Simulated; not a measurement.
AlSnSi2H4 at 2 levels of theory: results, times and hardware

AlSnSi2H4 has 8 atoms, and is taken here with a charge of +1 and with spin multiplicity 1. A run at the r²SCAN-D4/def2-SVP level (100 basis functions) needed 2.7 s, on 2 threads of an Arm Neoverse V2. Every run below took under ten seconds.

Neighbour distances include: Sn–Si 2.72 Å, Al–Sn 3.18 Å, Si–Si 2.45 Å, Al–Si 2.49 Å. Single points, computed with an electronic-structure code. Each one ran with 2 threads of an Arm Neoverse V2.

Method     Basis                     Energy (hartree)  HOMO–LUMO gap (eV)  Wall time  Notes
r²SCAN-D4  def2-SVP (100 functions)  −1037.50806       1.07                2.7 s      no search from other starts; core potential
HF         STO-3G (58 functions)     −6775.54837       –                   1.1 s

No ratio is drawn from the two times, since the runs differ in settings.

The r²SCAN-D4/def2-SVP run was launched with:
    dft run input.yaml --threads 2 --pin off --max-ram 4350MiB --events-out events.jsonl --progress --plain --runs-dir runs

Times are wall-clock times, each measured once on a shared host, where other jobs can slow it. The times of the program are those of a development build of December 2026. Unless noted, its times include a search for a lower state from other starts. The results hold for the settings shown, and need not be converged.
